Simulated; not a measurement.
# How long does r²SCAN take for CH5Cl2Si2?

CH5Cl2Si2 (SMILES C[SiH](Cl)[SiH+]Cl) has 10 atoms, and is taken here with a charge of +1 and with spin multiplicity 1. A run at the r²SCAN-D4/def2-SVP level (111 basis functions) finished in 1.1 s, on 2 threads of an Intel Xeon 6975P-C (Granite Rapids).

Neighbour distances include: Si–Cl 1.96 to 2.00 Å, Si–Si 2.42 Å, Si–C 1.90 Å, Si–H 1.47 Å. Single points, computed with an electronic-structure code. Each run used 2 threads of an Intel Xeon 6975P-C (Granite Rapids).

| Method | Basis | Energy (hartree) | HOMO–LUMO gap (eV) | Wall time | Notes |
| --- | --- | --- | --- | --- | --- |
| r²SCAN-D4 | def2-SVP (111 functions) | −1539.65342 | 2.94 | 1.1 s | no search from other starts |
| HF | STO-3G (46 functions) | −1520.58673 | – | 0.14 s |  |

No ratio is drawn from the two times, since the runs differ in settings.

The r²SCAN-D4/def2-SVP run was launched with `dft run input.yaml --threads 2 --pin off --max-ram 4350MiB --events-out events.jsonl --progress --plain --runs-dir runs`.

Each time is the wall time of a single run on a shared host, where other jobs can slow it. The program was a development build of December 2026, and later builds may differ in speed. Unless noted, its times include a search for a lower state from other starts. The results hold for the settings shown, and need not be converged.
